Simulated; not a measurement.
# The cost of calculations on Li4OsH6

The system is a periodic cell of composition Li4OsH6. A run at the r²SCAN level (22 atoms, 5×5×5 k mesh) needed 32 s, on 1 thread of an Arm Neoverse V2. Every run below took under a minute.

Cell: 22 atoms, space group R-3c, edges of 5.803 Å, angles of 89.8°, 8.88 Å³ per atom. Single points with forces and stress, run with an electronic-structure code. Settings: no spin polarisation.

| Method | Basis | k mesh | Gap (eV) | Pressure (GPa) | Largest force (eV/Å) | Wall time | Hardware | Notes |
| --- | --- | --- | --- | --- | --- | --- | --- | --- |
| PBE | PAW, 420 eV | 3×3×3 | 2.75 | 1.5 | 0.105 | 11 s | 1 thread, Intel Xeon at 2.5 GHz (Skylake/Cascade Lake) |  |
| r²SCAN | PAW, 500 eV | 5×5×5 | 3.20 | 0.3 | 0.027 | 32 s | 1 thread, Arm Neoverse V2 | also populations and field gradients |

No cost ratio is given, since the runs differ in hardware and settings.

The r²SCAN run was launched with `dft run input.yaml --threads 1 --pin off --max-ram 2560MiB --backend cpu --events-out ev --progress --plain --runs-dir out`.

Times are wall-clock times, each measured once on a shared host, where other jobs can slow it. The program was a development build of December 2026, and later builds may differ in speed. Gaps are read on the k mesh, which can miss the band edges. The results hold for the settings shown, and need not be converged.
